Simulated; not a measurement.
# What HF and r²SCAN cost for C3H11BKN

C3H11BKN has 17 atoms, and is taken here as neutral and with spin multiplicity 1. A run at the r²SCAN-D4/def2-SVP level (149 basis functions) finished in 3.3 s, on 2 threads of an Intel Xeon Platinum 8488C (Sapphire Rapids). Every run below took under ten seconds.

Neighbour distances include: K–N 2.53 Å, K–C 3.46 Å, K–B 2.50 Å, C–N 1.45 Å. Single points, run with an electronic-structure code. Each one ran with 2 threads of an Intel Xeon Platinum 8488C (Sapphire Rapids).

| Method | Basis | Energy (hartree) | Wall time | Notes |
| --- | --- | --- | --- | --- |
| r²SCAN-D4 | def2-SVP (149 functions) | −800.10229 | 3.3 s | no search from other starts |
| HF | STO-3G (49 functions) | −789.85606 | 0.42 s |  |

No ratio is drawn from the two times, since the runs differ in settings.

The r²SCAN-D4/def2-SVP run was launched with `dft run input.yaml --threads 2 --pin off --max-ram 4350MiB --events-out events.jsonl --progress --plain --runs-dir runs`.

Each time is the wall time of a single run on a host shared with other jobs, which makes it rough. The times of the program are those of a development build of December 2026. Unless noted, its times include a search for a lower state from other starts. Results belong to these settings; their convergence is not shown here.
